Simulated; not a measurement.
# How long does CCSD(T) take for C5H6BP?

C5H6BP (SMILES Bc1ccccp1) has 13 atoms, and is taken here as neutral and with spin multiplicity 1. A run at the CCSD(T)/def2-SVP level (132 basis functions) needed 21 s, on 2 threads of an Intel Xeon Platinum 8259CL (Cascade Lake).

Neighbour distances include: C–P 1.74 to 1.76 Å, C–C 1.39 to 1.41 Å, B–C 1.54 Å, C–H 1.09 to 1.10 Å. Single points, run with an electronic-structure code. Each run used 2 threads of an Intel Xeon Platinum 8259CL (Cascade Lake).
- MP2 (def2-TZVPP, 312 functions; 11 frozen orbitals): 17 s; energy −559.34444 hartree, correlation energy −1.03058 hartree
- CCSD(T) (def2-SVP, 132 functions; 11 frozen orbitals): 21 s; energy −558.89671 hartree, correlation energy −0.93650 hartree

No ratio is drawn from the two times, since the runs differ in settings.

Another geometry was used too. Neighbour distances include: C–P 1.74 to 1.76 Å, C–C 1.38 to 1.40 Å, B–C 1.54 Å, C–H 1.08 Å. Single point, computed with an electronic-structure code. Settings: def2-SVP (132 functions); no search from other starts. r²SCAN-D4 took 2.7 s on 2 threads of an Intel Xeon Platinum 8259CL (Cascade Lake). Result: energy −559.88668 hartree, HOMO–LUMO gap 3.62 eV.

The CCSD(T)/def2-SVP run was launched with `dft run input.yaml --threads 2 --pin off --max-ram 5220MiB --events-out events.jsonl --progress --plain --runs-dir runs`.

Times are wall-clock times, each measured once on a host shared with other jobs, which makes it rough. The program was a development build of December 2026, and later builds may differ in speed. Unless noted, its times include a search for a lower state from other starts. Results belong to these settings; their convergence is not shown here.
